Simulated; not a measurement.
# GaNSeF2 at 2 levels of theory: results, times and hardware

GaNSeF2 (SMILES [F][Ga+][N-][Se]F) has 5 atoms, and is taken here as neutral and with spin multiplicity 1. A run at the r²SCAN-D4/def2-SVP level (106 basis functions) took 1.9 s, on 2 threads of an Arm Neoverse V2. Every run below took under ten seconds.

Neighbour distances: Se–F 1.93 Å, N–Se 1.58 Å, Ga–F 1.80 Å, Ga–N 2.14 Å. Single points, computed with an electronic-structure code. Each one ran with 2 threads of an Arm Neoverse V2.

| Method | Basis | Energy (hartree) | Wall time | Notes |
| --- | --- | --- | --- | --- |
| r²SCAN-D4 | def2-SVP (106 functions) | −4579.94734 | 1.9 s | no search from other starts |
| HF | STO-3G (51 functions) | −4524.03757 | 0.93 s |  |

No cost ratio is given, since the runs differ in settings.

The r²SCAN-D4/def2-SVP run was launched with `dft run input.yaml --threads 2 --pin off --max-ram 4350MiB --events-out events.jsonl --progress --plain --runs-dir runs`.

Times are wall-clock times, each measured once on a host shared with other jobs, which makes it rough. The times of the program are those of a development build of December 2026. Unless noted, its times include a search for a lower state from other starts. The results hold for the settings shown, and need not be converged.
